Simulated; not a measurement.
# How long does r²SCAN take for In2Ga3As3?

The system is a crystal of composition In2Ga3As3. A run at the r²SCAN level (8 atoms, 12×12×2 k mesh) needed 55 s, on 1 thread of an Intel Xeon 6975P-C (Granite Rapids). Every run below took under a minute.

Cell: 8 atoms, space group P3m1, edges of 3.996, 3.996 and 15.033 Å, angles of 90°, 90° and 120°, 25.99 Å³ per atom. Single points with forces and stress, computed with an electronic-structure code. Settings: no spin polarisation. Each one ran with 1 thread of an Intel Xeon 6975P-C (Granite Rapids).
- PBE (plane waves to 420 eV with PAW; 6×6×2 mesh): 8.3 s; no gap, pressure 0.2 GPa, largest force 0.060 eV/Å
- r²SCAN (plane waves to 500 eV with PAW; 12×12×2 mesh): 55 s; no gap, pressure −2.2 GPa, largest force 0.124 eV/Å

No ratio is drawn from the two times, since the runs differ in settings.

The r²SCAN run was launched with `dft run input.yaml --threads 1 --pin off --max-ram 2560MiB --backend cpu --events-out ev --progress --plain --runs-dir out`.

Times are wall-clock times, each measured once on a shared host, where other jobs can slow it. The program was a development build of December 2026, and later builds may differ in speed. The results hold for the settings shown, and need not be converged.
